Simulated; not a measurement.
# Timings for TlInP2S6: PBE and r²SCAN

The system is a crystal of composition TlInP2S6. A run at the r²SCAN level (20 atoms, 4×3×3 k mesh) needed 4.9 min, on 1 thread of an Arm Neoverse V1. Every run below took under ten minutes.

Cell: 20 atoms, space group P2_1, edges of 6.705, 9.301 and 8.985 Å, angles of 90°, 90.1° and 90°, 28.02 Å³ per atom. Single points with forces, stress, populations and field gradients, run with an electronic-structure code. Settings: a 4×3×3 k mesh; no spin polarisation. Each one ran with 1 thread of an Arm Neoverse V1.
- PBE (plane waves to 420 eV with PAW): 2.2 min; gap 1.61 eV, pressure 0.2 GPa, largest force 0.122 eV/Å
- r²SCAN (plane waves to 500 eV with PAW; also fields on a grid): 4.9 min; gap 1.92 eV, pressure −1.4 GPa, largest force 0.289 eV/Å

No ratio is drawn from the two times, since the runs differ in settings.

The r²SCAN run was launched with `dft run input.yaml --threads 1 --pin off --max-ram 2560MiB --backend cpu --events-out ev --progress --plain --runs-dir out`.

Times are wall-clock times, each measured once on a shared host, where other jobs can slow it. The program was a development build of December 2026, and later builds may differ in speed. Gaps are read on the k mesh, which can miss the band edges. Results belong to these settings; their convergence is not shown here.
